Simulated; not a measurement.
# The cost of calculations on C4H5N3O

C4H5N3O (SMILES CN=Cc1ncno1) has 13 atoms, and is taken here as neutral and with spin multiplicity 1. A run at the r²SCAN-D4/def2-SVP level (137 basis functions) needed 1.9 s, on 4 threads of an Arm Neoverse V1. Every run below took under ten seconds.

Neighbour distances include: N–O 1.35 Å, C–O 1.34 Å, C–N 1.26 to 1.43 Å, C–C 1.46 Å. Single points, computed with an electronic-structure code. Each run used 4 threads of an Arm Neoverse V1.
- r²SCAN-D4 (def2-SVP, 137 functions; no search from other starts): 1.9 s; energy −394.32767 hartree
- HF (STO-3G, 45 functions): 0.18 s; energy −387.52038 hartree

No cost ratio is given, since the runs differ in settings.

The r²SCAN-D4/def2-SVP run was launched with `dft run input.yaml --threads 4 --pin off --max-ram 7830MiB --events-out events.jsonl --progress --plain --runs-dir runs`.

Each time is the wall time of a single run on a shared host, where other jobs can slow it. The times of the program are those of a development build of December 2026. Unless noted, its times include a search for a lower state from other starts. The results hold for the settings shown, and need not be converged.
